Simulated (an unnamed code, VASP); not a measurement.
# Al14PO24 at 3 levels of theory: results, times and hardware

The system is a supercell of composition Al14PO24 with a charge of −1 per cell. A run at the HSE06 level (39 atoms, 1×1×1 shifted k mesh) took 10 s in the unnamed code, on 8 threads of an Intel Xeon Platinum 8488C (Sapphire Rapids), building on an earlier run.

Cell: 39 atoms, edges of 5.181, 10.361 and 10.361 Å, angles of 55.3°, 8.98 Å³ per atom. Single points with forces, computed with the unnamed code. Settings: a 1×1×1 shifted k mesh; no spin polarisation. Each run used 8 threads of an Intel Xeon Platinum 8488C (Sapphire Rapids).
- PBE (plane waves to 550 eV with PAW (an earlier set)): 1.8 s; gap 5.00 eV, largest force 0.022 eV/Å
- r²SCAN (plane waves to 500 eV with PAW (an earlier set)): 2.4 s; gap 5.75 eV, largest force 0.387 eV/Å
- HSE06 (plane waves to 420 eV with PAW (an earlier set); started from an earlier run; also populations and analysis of states): 10 s; gap 6.99 eV, largest force 0.610 eV/Å

No ratio to PBE is drawn for r²SCAN or HSE06, since the runs differ in settings.

The cell is the same as above. Single points with forces and stress, computed with VASP 6.6.1. Settings: a 1×1×1 shifted k mesh; no spin polarisation.
- PBE (plane waves to 520 eV with PAW (Al, O, P)): largest force 0.039 eV/Å
- r²SCAN (plane waves to 580 eV with PAW (Al, O, P); symmetry off; also fields on a grid): largest force 0.410 eV/Å
- HSE06 (plane waves to 520 eV with PAW (Al, O, P); PRECFOCK = Fast; symmetry off): largest force 0.605 eV/Å

The HSE06 (unnamed code) run was launched with `dft run input.yaml --threads 8 --pin off --max-ram 18841MiB --backend cpu --events-out ev --progress --plain --runs-dir out`.

Times are wall-clock times, each measured once on a shared host, where other jobs can slow it. The unnamed code was a development build of December 2026, and later builds may differ in speed. Gaps lie between the cell's highest filled and lowest empty level on the k mesh. The 1×1×1 mesh is coarse, and a denser one would cost more. The results hold for the settings shown, and need not be converged.
